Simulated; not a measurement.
# The cost of calculations on AgIn32As32

The system is a supercell of composition AgIn32As32. A run at the r²SCAN level (65 atoms, 1×1×1 shifted k mesh) took 22 s, on one NVIDIA H100 GPU and 4 threads of an AMD EPYC 7R13 (Zen 3).

Cell: 65 atoms, edges of 12.175 Å, angles of 90°, 27.76 Å³ per atom. Single point with forces, populations and analysis of states, computed with an electronic-structure code. Settings: plane waves to 500 eV with PAW; a 1×1×1 shifted k mesh; spin-polarised; symmetry off. r²SCAN took 22 s on one NVIDIA H100 GPU and 4 threads of an AMD EPYC 7R13 (Zen 3). Result: gap 0.08 eV, largest force 0.092 eV/Å, net moment 0.98 μB.

Starting cell: 65 atoms, edges of 12.175 Å, angles of 90°, 27.76 Å³ per atom. Its atoms' positions may differ from those above. Relaxation of the atoms, computed with an electronic-structure code. Further output: populations and fields on a grid. Settings: plane waves to 420 eV with PAW; a 1×1×1 shifted k mesh; spin-polarised; symmetry off. PBEsol took 17 s on one NVIDIA H100 GPU and 4 threads of an AMD EPYC 7R13 (Zen 3). Result: gap 0.11 eV, net moment 0.99 μB.

The r²SCAN run was launched with `dft run in.yaml --threads 4 --pin off --max-ram 42750MiB --runs-dir r --events-out ev --progress --plain --backend cuda --devices 0, --max-vram 37GiB`.

Each time is the wall time of a single run on a shared host, where other jobs can slow it. Other jobs may have used the GPU too. The times of the program are those of a development build of December 2026. With spin, its times can include a search for a lower state. Gaps lie between the cell's highest filled and lowest empty level on the k mesh. Results belong to these settings; their convergence is not shown here.
